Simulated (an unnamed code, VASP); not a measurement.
# PtSb2N4: results and run times by method

The system is a crystal of composition PtSb2N4. A relaxation of cell and atoms at the r²SCAN+rVV10 level (7 atoms, 6×6×6 k mesh) needed 57 s in the unnamed code, on 4 threads of an Arm Neoverse V2.

Starting cell: 7 atoms, space group I-4, edges of 5.433 Å, angles of 121.6°, 121.6° and 87.2°, 15.79 Å³ per atom. Relaxation of cell and atoms, run with the unnamed code. Further output: fields on a grid. Settings: plane waves to 500 eV with PAW; a 6×6×6 k mesh; no spin polarisation. r²SCAN+rVV10 took 57 s on 4 threads of an Arm Neoverse V2. Result: relaxed volume 15.58 Å³/atom, no gap.

Another cell: 7 atoms, space group C2, edges of 5.076, 5.076 and 5.256 Å, angles of 111.9°, 119.9° and 95.6°, 14.56 Å³ per atom. Single point with forces and stress, run with VASP 6.6.1. Settings: plane waves to 600 eV with PAW (N, Pt, Sb); a 6×6×6 k mesh; no spin polarisation; PBEsol. Result: no gap, pressure 0.6 GPa, largest force 0.142 eV/Å.

The r²SCAN+rVV10 run was launched with `dft run input.yaml --threads 4 --pin off --max-ram 4608MiB --backend cpu --events-out ev --progress --plain --runs-dir out`.

Times are wall-clock times, each measured once on a host shared with other jobs, which makes it rough. The unnamed code was a development build of December 2026, and later builds may differ in speed. The results hold for the settings shown, and need not be converged.
